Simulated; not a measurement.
Timings for TiIrSi: PBE and r²SCAN

The system is a crystal of composition TiIrSi. A run at the r²SCAN level (12 atoms, 6×10×6 k mesh) finished in 10 min, on 1 thread of an Arm Neoverse V1.

Cell: 12 atoms, space group Pnma, edges of 6.274, 3.875 and 7.244 Å, angles of 90°, 14.68 Å³ per atom. Single points with forces, stress, bands on a path, DOS and populations, run with an electronic-structure code. Settings: a 6×10×6 k mesh; no spin polarisation. Each one ran with 1 thread of an Arm Neoverse V1.

Method  Basis        Gap (eV)  Pressure (GPa)  Largest force (eV/Å)  Wall time  Notes
PBE     PAW, 420 eV  none      0.0             0.000                 6.5 min    also fields on a grid
r²SCAN  PAW, 500 eV  none      −3.6            0.128                 10 min

No ratio is drawn from the two times, since the runs differ in settings.

The r²SCAN run was launched with:
    dft run input.yaml --threads 1 --pin off --max-ram 2560MiB --backend cpu --events-out ev --progress --plain --runs-dir out

Times are wall-clock times, each measured once on a host shared with other jobs, which makes it rough. The program was a development build of December 2026, and later builds may differ in speed. Results belong to these settings; their convergence is not shown here.
